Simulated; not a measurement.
# CHBO2: results and run times by method

CHBO2 (SMILES O1[BH-]2O[C+]12) has 5 atoms, and is taken here as neutral and with spin multiplicity 1. A run at the CCSD(T)/def2-TZVPP level (138 basis functions) needed 29 s, on 1 thread of an Arm Neoverse V2. Every run below took under a minute.

Neighbour distances: C–O 1.38 Å, B–O 1.40 Å, B–C 1.83 Å, B–H 1.20 Å. Single points, run with an electronic-structure code. Hardware for each run: 1 thread of an Arm Neoverse V2.

| Method | Basis | Energy (hartree) | Correlation energy (hartree) | HOMO–LUMO gap (eV) | Dipole (D) | Wall time | Notes |
| --- | --- | --- | --- | --- | --- | --- | --- |
| PBE0 | def2-TZVPD (163 functions) | −213.80871 | – | 5.65 | 2.47 | 4.2 s | also forces |
| CCSD(T) | def2-TZVPP (138 functions) | −213.64781 | −0.72594 | – | – | 29 s | 4 frozen orbitals |

No ratio is drawn from the two times, since the runs differ in settings.

Another geometry was used too. Neighbour distances: C–O 1.34 Å, B–O 1.40 Å, B–C 1.74 Å, B–H 1.16 Å. Single point, computed with an electronic-structure code. Settings: def2-SVP (61 functions); no search from other starts. r²SCAN-D4 took 1.3 s on 1 thread of an Arm Neoverse V2. Result: energy −213.67486 hartree.

The CCSD(T)/def2-TZVPP run was launched with `dft run input.yaml --threads 1 --pin off --max-ram 2610MiB --events-out events.jsonl --progress --plain --runs-dir runs`.

Times are wall-clock times, each measured once on a shared host, where other jobs can slow it. The program was a development build of December 2026, and later builds may differ in speed. Unless noted, its times include a search for a lower state from other starts. Results belong to these settings; their convergence is not shown here.
